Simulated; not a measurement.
# CaAuH3: results and run times by method

The system is a crystal of composition CaAuH3. A relaxation of cell and atoms at the r²SCAN+rVV10 level (10 atoms, 6×6×6 k mesh) took 95 s, on 4 threads of an Arm Neoverse V2.

Starting cell: 10 atoms, space group Cmmm, edges of 9.425, 9.425 and 3.688 Å, angles of 90°, 90° and 157°, 12.81 Å³ per atom. Relaxation of cell and atoms, computed with an electronic-structure code. Further output: fields on a grid. Settings: plane waves to 500 eV with PAW; a 6×6×6 k mesh; no spin polarisation. r²SCAN+rVV10 took 95 s on 4 threads of an Arm Neoverse V2. Result: relaxed volume 12.90 Å³/atom, no gap.

Starting cell: 10 atoms, space group Cmmm, edges of 10.816, 10.816 and 3.948 Å, angles of 90°, 90° and 158.9°, 16.60 Å³ per atom. Relaxation of cell and atoms, run with an electronic-structure code. Settings: plane waves to 420 eV with PAW; a 6×6×6 k mesh; no spin polarisation. PBEsol took 73 s on 4 threads of an Arm Neoverse V2. Result: relaxed volume 12.82 Å³/atom, no gap.

The r²SCAN+rVV10 run was launched with `dft run input.yaml --threads 4 --pin off --max-ram 4608MiB --backend cpu --events-out ev --progress --plain --runs-dir out`.

Times are wall-clock times, each measured once on a shared host, where other jobs can slow it. The times of the program are those of a development build of December 2026. The results hold for the settings shown, and need not be converged.
